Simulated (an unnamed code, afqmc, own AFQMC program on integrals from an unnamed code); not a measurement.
# Timings for CH4Si: PBE, CCSDT(Q) and more

CH4Si has 6 atoms, and is taken here as neutral and with spin multiplicity 1. A run at the CCSDT(Q)/cc-pVTZ level (120 basis functions) needed 16 s in the unnamed code, on one NVIDIA H100 GPU and 2 threads of an AMD EPYC 7R13 (Zen 3).

Neighbour distances: Si–C 1.87 Å, Si–H 1.49 Å, C–H 1.11 Å. The geometry need not be a minimum. Single points, computed with the unnamed code.

| Method | Basis | Energy (hartree) | Correlation energy (hartree) | Wall time | Hardware | Notes |
| --- | --- | --- | --- | --- | --- | --- |
| PBE | cc-pVTZ (120 functions) | −329.64644 | – | 11 s | 1 × NVIDIA H100 + 2 threads, AMD EPYC 7R13 (Zen 3) | unrestricted |
| r²SCAN | cc-pVTZ (120 functions) | −329.81316 | – | 11 s | 1 × NVIDIA H100 + 2 threads, AMD EPYC 7R13 (Zen 3) | unrestricted |
| HF | cc-pVTZ (120 functions) | −329.02530 | – | 6.0 s | 1 thread, AMD EPYC 7R13 (Zen 3) | unrestricted |
| B3LYP | cc-pVTZ (120 functions) | −329.89125 | – | 10 s | 1 × NVIDIA H100 + 2 threads, AMD EPYC 7R13 (Zen 3) | unrestricted |
| PBE0 | cc-pVTZ (120 functions) | −329.68547 | – | 7.0 s | 1 × NVIDIA H100 + 2 threads, AMD EPYC 7R13 (Zen 3) | unrestricted |
| ωB97M-V | cc-pVTZ (120 functions) | −329.80441 | – | 8.5 s | 1 × NVIDIA H100 + 2 threads, AMD EPYC 7R13 (Zen 3) | unrestricted |
| B2PLYP | cc-pVTZ (120 functions) | −329.69882 | – | 7.5 s | 1 × NVIDIA H100 + 2 threads, AMD EPYC 7R13 (Zen 3) | 6 frozen orbitals; unrestricted |
| MP2 | def2-SVP (52 functions) | −329.06565 | −0.19273 | 12 s | 1 thread, Intel Xeon at 2.5 GHz | 6 frozen orbitals; unrestricted; also forces |
| RPA@PBE | cc-pVTZ (120 functions) | −329.50156 | −0.50740 | 11 s | 1 × NVIDIA H100 + 2 threads, AMD EPYC 7R13 (Zen 3) | 6 frozen orbitals; unrestricted |
| MRCISD+Q(8,8) | cc-pVDZ (52 functions) | −329.23646 | – | 39 s | 1 thread, Intel Xeon at 2.5 GHz | frozen core |
| CCSD(T) | def2-SVP (52 functions) | −329.11828 | −0.27034 | 12 s | 1 thread, Intel Xeon at 2.5 GHz | no frozen orbitals; unrestricted; no search from other starts |
| CCSDT | 6-31G (30 functions) | −329.04669 | −0.16584 | 87 s | 1 thread, Intel Xeon at 2.5 GHz | no frozen orbitals; density fitting; also forces |
| CCSDT(Q) | cc-pVTZ (120 functions) | −329.31830 | −0.31716 | 16 s | 1 × NVIDIA H100 + 2 threads, AMD EPYC 7R13 (Zen 3) | 6 frozen orbitals |

No ratio to PBE/cc-pVTZ is drawn for the higher levels, because of different hardware or settings or searches for a lower state. ⟨S²⟩ of the unrestricted determinant reaches 0.84, against 0.00 for a pure spin state. A busy host probably lengthened several of these runs.

The geometry is the same as above. Single point, computed with afqmc (an in-house AFQMC program). Settings: cc-pVDZ (52 functions); 12 correlated electrons; integrals made beforehand; AFQMC/HF (phaseless, with the HF trial state; statistical error 1.74 millihartree). Result: energy −329.24397 hartree.

The CCSDT(Q)/cc-pVTZ run was launched with `dft run in.yaml --threads 2 --pin off --events-out ev --progress --plain --max-ram 24576MiB --backend cuda --devices 0, --max-vram 18GiB`.

Times are wall-clock times, each measured once on a shared host, where other jobs can slow it. Other jobs may have used the GPU too. The unnamed code was a development build of December 2026, and later builds may differ in speed. Unless noted, its times include a search for a lower state from other starts. Results belong to these settings; their convergence is not shown here.
